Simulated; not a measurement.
C8H19InO2 at 3 levels of theory: results, times and hardware

C8H19InO2 has 30 atoms, and is taken here with a charge of −1 and with spin multiplicity 2. A run at the PBE0-D4/def2-SVP level (261 basis functions) needed 19 s, on 4 threads of an Arm Neoverse V2. Every run below took under a minute.

Neighbour distances include: In–O 2.49 Å, C–O 1.43 Å, C–C 1.53 to 1.55 Å, In–H 1.74 to 1.75 Å. Single points, computed with an electronic-structure code. Settings: def2-SVP (261 functions); unrestricted; no search from other starts; core potential. Each run used 4 threads of an Arm Neoverse V2.

Method      Energy (hartree)  Wall time  Notes
PBE-D4      −655.82596        10 s       started from an earlier run
PBE0-D4     −655.87759        19 s
r²SCAN0-D4  −656.11305        28 s       started from an earlier run

No ratio to PBE-D4 is drawn for PBE0-D4 or r²SCAN0-D4, because of different settings or a start from an earlier run. The highest filled level lies above zero in at least one run, where the extra charge is then held only by the finite basis.

The PBE0-D4 run was launched with:
    dft run in.yaml --threads 4 --pin off --events-out ev --progress --plain --max-ram 6963MiB

Times are wall-clock times, each measured once on a host shared with other jobs, which makes it rough. The program was a development build of December 2026, and later builds may differ in speed. Results belong to these settings; their convergence is not shown here.
